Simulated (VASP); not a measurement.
# What LDA and r²SCAN cost for Ti12B23

The system is a supercell of composition Ti12B23. A run at the r²SCAN level (35 atoms, 3×2×2 k mesh) needed 25 min in VASP, with 1 MPI rank on an Intel Xeon.

Cell: 35 atoms, edges of 6.064, 9.095 and 6.448 Å, angles of 90°, 90° and 120°, 8.80 Å³ per atom. Single points with forces and stress, run with VASP 6.6.1. Settings: a 3×2×2 k mesh; no spin polarisation.

| Method | Basis | Gap (eV) | Pressure (GPa) | Largest force (eV/Å) | Wall time | Hardware |
| --- | --- | --- | --- | --- | --- | --- |
| LDA | PAW (B, Ti_sv), 420 eV | none | −11.1 | 0.129 | 10 min | 1 MPI rank, AMD EPYC (Zen 5) |
| PBEsol | PAW (B, Ti_sv), 420 eV | none | −5.3 | 0.058 | 8.7 min | 1 MPI rank, AMD EPYC (Zen 5) |
| r²SCAN | PAW (B, Ti_sv), 460 eV | none | −0.8 | 0.048 | 25 min | 1 MPI rank, Intel Xeon |

No ratio to LDA is drawn for r²SCAN, since the runs differ in hardware and settings. The time of r²SCAN includes a first step with PBE, which took 9.1 min.

Each step of the r²SCAN run was launched with `mpirun -np 1 vasp_std > vasp.out`.

Times are wall-clock times, each measured once on a host shared with other jobs, which makes it rough. The 3×2×2 mesh is coarse, and a denser one would cost more. The results hold for the settings shown, and need not be converged.
